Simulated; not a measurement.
What PBE and r²SCAN cost for Rb2WO4

The system is a crystal of composition Rb2WO4. A relaxation of cell and atoms at the r²SCAN level (14 atoms, 4×4×4 k mesh) took 3.1 min, on 4 threads of an Arm Neoverse N1. Every run below took under five minutes.

Starting cell: 14 atoms, space group C2/m, edges of 7.159, 7.159 and 7.891 Å, angles of 113.2°, 113.2° and 52.1°, 20.49 Å³ per atom. Relaxations of cell and atoms, computed with an electronic-structure code. Settings: a 4×4×4 k mesh; no spin polarisation.

Method  Basis        Relaxed volume (Å³/atom)  Gap (eV)  Wall time  Hardware
PBE     PAW, 420 eV  21.56                     4.50      72 s       4 threads, Arm Neoverse V1
r²SCAN  PAW, 500 eV  20.43                     5.22      3.1 min    4 threads, Arm Neoverse N1

No ratio is drawn from the two times, since the runs differ in hardware and settings.

The r²SCAN run was launched with:
    dft run input.yaml --threads 4 --pin off --max-ram 8192MiB --backend cpu --events-out ev --progress --plain --runs-dir out

Times are wall-clock times, each measured once on a host shared with other jobs, which makes it rough. The times of the program are those of a development build of December 2026. Gaps are read on the k mesh, which can miss the band edges. The results hold for the settings shown, and need not be converged.
